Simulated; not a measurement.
# How long does r²SCAN take for Cs8Pb8I21Br3?

The system is a periodic cell of composition Cs8Pb8I21Br3. A run at the r²SCAN level (40 atoms, 1×1×1 shifted k mesh) took 8.4 s, on one NVIDIA GB300 GPU and 8 threads of an Arm Neoverse V2. Every run below took under a minute.

Cell: 40 atoms, space group P1, edges of 12.224 Å, angles of 90°, 45.66 Å³ per atom. Single point with forces, populations and analysis of states, run with an electronic-structure code. Settings: plane waves to 500 eV with PAW; a 1×1×1 shifted k mesh; no spin polarisation; symmetry off. r²SCAN took 8.4 s on one NVIDIA GB300 GPU and 8 threads of an Arm Neoverse V2. Result: gap 3.13 eV, largest force 0.057 eV/Å.

Starting cell: 40 atoms, space group P1, edges of 12.421 Å, angles of 90°, 47.91 Å³ per atom. Relaxation of the atoms and part of the cell, run with an electronic-structure code. Further output: populations. Settings: plane waves to 420 eV with PAW; a 1×1×1 shifted k mesh; no spin polarisation; symmetry off. PBEsol took 39 s on one NVIDIA GB300 GPU and 8 threads of an Arm Neoverse V2. Result: relaxed volume 45.66 Å³/atom, gap 2.75 eV.

The r²SCAN run was launched with `dft run in.yaml --threads 8 --pin off --max-ram 118750MiB --runs-dir r --events-out ev --progress --plain --backend cuda --devices 0,`.

Times are wall-clock times, each measured once on a host shared with other jobs, which makes it rough. Other jobs may have used the GPU too. The times of the program are those of a development build of December 2026. Gaps are read on the k mesh, which can miss the band edges. The results hold for the settings shown, and need not be converged.
